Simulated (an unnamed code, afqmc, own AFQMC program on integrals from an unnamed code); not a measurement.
# Timings for HfHO: PBE, CCSDT(Q) and more

HfHO has 3 atoms, and is taken here with a charge of +1 and with spin multiplicity 3, which need not be its ground state. A run at the CCSDT(Q)/def2-TZVPP level (101 basis functions) needed 28 s in the unnamed code, on one NVIDIA H100 GPU and 2 threads of an AMD EPYC 7R13 (Zen 3). Every run below took under a minute.

Neighbour distances: Hf–O 1.79 Å, O–H 0.96 Å. Single points, run with the unnamed code. Settings: unrestricted; core potential.

| Method | Basis | Energy (hartree) | Correlation energy (hartree) | Wall time | Hardware | Notes |
| --- | --- | --- | --- | --- | --- | --- |
| LDA | def2-TZVPP (101 functions) | −122.91838 | – | 7.0 s | 1 × NVIDIA H100 + 2 threads, AMD EPYC 7R13 (Zen 3) |  |
| PBE | def2-TZVPP (101 functions) | −123.52878 | – | 6.5 s | 1 × NVIDIA H100 + 2 threads, AMD EPYC 7R13 (Zen 3) |  |
| r²SCAN | def2-TZVPP (101 functions) | −123.57768 | – | 5.0 s | 1 × NVIDIA H100 + 2 threads, AMD EPYC 7R13 (Zen 3) |  |
| HF | def2-TZVPP (101 functions) | −122.73464 | – | 2.7 s | 1 thread, AMD EPYC 7R13 (Zen 3) |  |
| B3LYP | def2-TZVPP (101 functions) | −123.60541 | – | 4.6 s | 1 × NVIDIA H100 + 2 threads, AMD EPYC 7R13 (Zen 3) |  |
| PBE0 | def2-TZVPP (101 functions) | −123.49638 | – | 16 s | 1 × NVIDIA H100 + 2 threads, AMD EPYC 7R13 (Zen 3) |  |
| ωB97M-V | def2-TZVPP (101 functions) | −123.48407 | – | 14 s | 1 × NVIDIA H100 + 2 threads, AMD EPYC 7R13 (Zen 3) |  |
| B2PLYP | def2-TZVPP (101 functions) | −123.37517 | – | 8.5 s | 1 × NVIDIA H100 + 2 threads, AMD EPYC 7R13 (Zen 3) | 5 frozen orbitals |
| RPA@PBE | def2-TZVPP (101 functions) | −123.18084 | −0.47571 | 6.5 s | 1 × NVIDIA H100 + 2 threads, AMD EPYC 7R13 (Zen 3) | 5 frozen orbitals |
| CCSD(T) | def2-TZVPP (101 functions) | −123.03549 | −0.30085 | 10 s | 1 × NVIDIA H100 + 2 threads, AMD EPYC 7R13 (Zen 3) | 5 frozen orbitals |
| CCSD(T) | def2-QZVPP (168 functions) | −123.06086 | −0.32163 | 28 s | 1 × NVIDIA H100 + 2 threads, AMD EPYC 7R13 (Zen 3) | 5 frozen orbitals |
| CCSDT(Q) | def2-TZVPP (101 functions) | −123.03618 | −0.30153 | 28 s | 1 × NVIDIA H100 + 2 threads, AMD EPYC 7R13 (Zen 3) | 5 frozen orbitals |

No ratio to PBE/def2-TZVPP is drawn for the higher levels, because of different settings or searches for a lower state. CCSDT(Q)/def2-TZVPP lies 0.69 millihartree below CCSD(T)/def2-TZVPP.

Another geometry was used too. Neighbour distances: Hf–O 1.87 Å, O–H 0.95 Å. Single point, run with afqmc (an in-house AFQMC program). Settings: def2-SVP (51 functions); unrestricted; 10 correlated electrons; integrals made beforehand. AFQMC/HF (phaseless, with the HF trial state; statistical error 0.94 millihartree) result: energy −122.87115 hartree.

The CCSDT(Q)/def2-TZVPP run was launched with `dft run in.yaml --threads 2 --pin off --events-out ev --progress --plain --max-ram 24576MiB --backend cuda --devices 0, --max-vram 18GiB`.

Times are wall-clock times, each measured once on a host shared with other jobs, which makes it rough. Other jobs may have used the GPU too. The unnamed code was a development build of December 2026, and later builds may differ in speed. Unless noted, its times include a search for a lower state from other starts. The results hold for the settings shown, and need not be converged.
